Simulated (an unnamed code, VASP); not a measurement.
# How long does r²SCAN take for EuC2?

The system is a crystal of composition EuC2. A run at the r²SCAN level (6 atoms, 6×6×3 k mesh) took 72 min in VASP, with 1 MPI rank on an AMD EPYC 7R13 (Zen 3).

Starting cell: 6 atoms, space group C2/c, edges of 4.140, 4.140 and 7.591 Å, angles of 104.3°, 104.3° and 64.4°, 18.70 Å³ per atom. Relaxation of cell and atoms, computed with the unnamed code. Further output: populations. Settings: plane waves to 420 eV with PAW; a 6×6×4 k mesh; spin-polarised; PBE. Result: relaxed volume 16.79 Å³/atom, no gap, net moment 13.71 μB.

The cell is the same as at the start above. Single point with forces and stress, run with VASP 6.6.1. Settings: plane waves to 800 eV with PAW (C, Eu); a 6×6×3 k mesh; no spin polarisation. r²SCAN took 72 min with 1 MPI rank on an AMD EPYC 7R13 (Zen 3). Result: no gap, pressure −1.9 GPa, largest force 7.284 eV/Å.

The forces show that the atoms are well away from equilibrium. The time of r²SCAN includes a first step with PBE, which took 15 min. A busy host probably lengthened the run of r²SCAN.

Each step of the r²SCAN run was launched with `mpirun -np 1 vasp_std > vasp.out`.

Each time is the wall time of a single run on a shared host, where other jobs can slow it. Results belong to these settings; their convergence is not shown here.
